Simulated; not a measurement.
# What HF and r²SCAN cost for C4H3ClFN

C4H3ClFN (SMILES CC(C#N)=C(F)Cl) has 10 atoms, and is taken here as neutral and with spin multiplicity 1. A run at the r²SCAN-D4/def2-SVP level (117 basis functions) took 2.4 s, on 2 threads of an Intel Xeon at 2.7 GHz. Every run below took under ten seconds.

Neighbour distances include: C–Cl 1.71 Å, C–F 1.34 Å, C–N 1.15 Å, C–C 1.34 to 1.50 Å. Single points, run with an electronic-structure code. Each run used 2 threads of an Intel Xeon at 2.7 GHz.
- r²SCAN-D4 (def2-SVP, 117 functions; no search from other starts): 2.4 s; energy −768.41144 hartree
- HF (STO-3G, 42 functions): 0.45 s; energy −757.66553 hartree

No ratio is drawn from the two times, since the runs differ in settings.

The r²SCAN-D4/def2-SVP run was launched with `dft run input.yaml --threads 2 --pin off --max-ram 4350MiB --events-out events.jsonl --progress --plain --runs-dir runs`.

Each time is the wall time of a single run on a host shared with other jobs, which makes it rough. The program was a development build of December 2026, and later builds may differ in speed. Unless noted, its times include a search for a lower state from other starts. The results hold for the settings shown, and need not be converged.
